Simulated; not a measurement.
AuGa2 at 2 levels of theory: results, times and hardware

The system is a crystal of composition AuGa2. A relaxation of cell and atoms at the r²SCAN level (3 atoms, 14×14×14 k mesh) needed 2.0 min, on 1 thread of an Arm Neoverse V1. Every run below took under five minutes.

Starting cell: 3 atoms, space group Fm-3m, edges of 4.403 Å, angles of 60°, 20.12 Å³ per atom. Relaxations of cell and atoms, computed with an electronic-structure code. Settings: a 14×14×14 k mesh; no spin polarisation. Each run used 1 thread of an Arm Neoverse V1.

Method  Basis        Relaxed volume (Å³/atom)  Gap (eV)  Wall time
PBE     PAW, 420 eV  19.97                     none      37 s
r²SCAN  PAW, 500 eV  18.91                     none      2.0 min

No cost ratio is given, since the runs differ in settings.

The r²SCAN run was launched with:
    dft run input.yaml --threads 1 --pin off --max-ram 2560MiB --backend cpu --events-out ev --progress --plain --runs-dir out

Times are wall-clock times, each measured once on a host shared with other jobs, which makes it rough. The times of the program are those of a development build of December 2026. The results hold for the settings shown, and need not be converged.
